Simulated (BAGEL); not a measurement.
# C4H4Cl at 3 levels of theory: results, times and hardware

C4H4Cl has 9 atoms, and is taken here with a charge of +1 and with spin multiplicity 1. A run at the B3LYP/def2-SVP level (94 basis functions) took 11 s in BAGEL, on 1 thread of an Arm Neoverse V2.

Neighbour distances: C–Cl 1.72 Å, C–C 1.35 to 1.50 Å, C–H 1.06 to 1.09 Å. Single points, computed with BAGEL 1.2.2. Settings: def2-SVP (94 functions); density fitting with qzvpp-jkfit. Hardware for each run: 1 thread of an Arm Neoverse V2.
- HF: 2.0 s; energy −612.63448 hartree, HOMO–LUMO gap 10.03 eV
- B3LYP: 11 s; energy −614.36997 hartree, HOMO–LUMO gap 3.69 eV
- PBE0: 11 s; energy −614.01631 hartree, HOMO–LUMO gap 4.04 eV

No ratio to HF is drawn for B3LYP or PBE0, because of a very short run.

The B3LYP run was launched with `BAGEL_NUM_THREADS=1 BAGEL job.json > job.out`.

Times are wall-clock times, each measured once on a shared host, where other jobs can slow it. Results belong to these settings; their convergence is not shown here.
